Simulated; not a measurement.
# C6H12Cl4Si4 at 2 levels of theory: results, times and hardware

C6H12Cl4Si4 (SMILES Cl[Si]1(Cl)C[Si]2(Cl)C[Si]3(Cl)CCC2[SiH2]C13) has 26 atoms, and is taken here as neutral and with spin multiplicity 1. A run at the r²SCAN-D4/def2-SVP level (288 basis functions) needed 2.8 s, on 8 threads of an Intel Xeon 6975P-C (Granite Rapids). Every run below took under ten seconds.

Neighbour distances include: Si–Cl 2.03 to 2.04 Å, Si–C 1.90 to 1.92 Å, C–C 1.54 Å, Si–H 1.47 Å. Single points, run with an electronic-structure code. Hardware for each run: 8 threads of an Intel Xeon 6975P-C (Granite Rapids).

| Method | Basis | Energy (hartree) | HOMO–LUMO gap (eV) | Wall time | Notes |
| --- | --- | --- | --- | --- | --- |
| r²SCAN-D4 | def2-SVP (288 functions) | −3233.51317 | 6.49 | 2.8 s | no search from other starts |
| HF | STO-3G (114 functions) | −3192.60681 | – | 0.60 s |  |

No ratio is drawn from the two times, since the runs differ in settings.

The r²SCAN-D4/def2-SVP run was launched with `dft run input.yaml --threads 8 --pin off --max-ram 13920MiB --events-out events.jsonl --progress --plain --runs-dir runs`.

Each time is the wall time of a single run on a shared host, where other jobs can slow it. The program was a development build of December 2026, and later builds may differ in speed. Unless noted, its times include a search for a lower state from other starts. Results belong to these settings; their convergence is not shown here.
